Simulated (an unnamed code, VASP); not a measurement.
# C63N at 3 levels of theory: results, times and hardware

The system is a supercell of composition C63N with a charge of +1 per cell. A run at the HSE06 level (64 atoms, 1×1×1 shifted k mesh) finished in 19 s in the unnamed code, on one NVIDIA H100 GPU and 2 threads of an AMD EPYC 7R13 (Zen 3).

Cell: 64 atoms, edges of 7.108 Å, angles of 90°, 5.61 Å³ per atom. Single points with forces, populations and analysis of states, run with the unnamed code. Settings: a 1×1×1 shifted k mesh; no spin polarisation; symmetry off. Each run used one NVIDIA H100 GPU and 2 threads of an AMD EPYC 7R13 (Zen 3).
- r²SCAN (plane waves to 500 eV with PAW): 8.4 s; gap 5.19 eV, largest force 0.162 eV/Å
- HSE06 (plane waves to 420 eV with PAW): 19 s; gap 6.23 eV, largest force 0.079 eV/Å

No ratio is drawn from the two times, since the runs differ in settings.

Starting cell: 64 atoms, edges of 7.108 Å, angles of 90°, 5.61 Å³ per atom. Its atoms' positions may differ from those above. Relaxation of the atoms, computed with the unnamed code. Further output: populations, fields on a grid and analysis of states. Settings: plane waves to 420 eV with PAW; a 1×1×1 shifted k mesh; no spin polarisation; symmetry off. HSE06 took 16 s on one NVIDIA H100 GPU and 2 threads of an AMD EPYC 7R13 (Zen 3). Result: gap 6.24 eV.

Another structure of this composition, at the start: 64 atoms, edges of 7.121 Å, angles of 90°, 5.64 Å³ per atom. Relaxation of the atoms, computed with the unnamed code. Settings: plane waves to 500 eV with PAW; a 2×2×2 shifted k mesh; no spin polarisation. r²SCAN took 41 s on 4 threads of an Intel Xeon Platinum 8259CL (Cascade Lake). Result: gap 5.12 eV.

Another structure of this composition: 64 atoms, edges of 7.063 Å, angles of 90°, 5.51 Å³ per atom. Single point with forces and stress, run with VASP 6.6.1. Settings: plane waves to 520 eV with PAW (C, N); a 2×2×2 shifted k mesh; no spin polarisation; LDA. Result: largest force 0.011 eV/Å.

The HSE06 (single point) run was launched with `dft run in.yaml --threads 2 --pin off --max-ram 30400MiB --runs-dir r --events-out ev --progress --plain --backend cuda --devices 0, --max-vram 18GiB`.

Times are wall-clock times, each measured once on a host shared with other jobs, which makes it rough. Other jobs may have used the GPU too. The unnamed code was a development build of December 2026, and later builds may differ in speed. Gaps lie between the cell's highest filled and lowest empty level on the k mesh. The 1×1×1 mesh is coarse, and a denser one would cost more. Results belong to these settings; their convergence is not shown here.
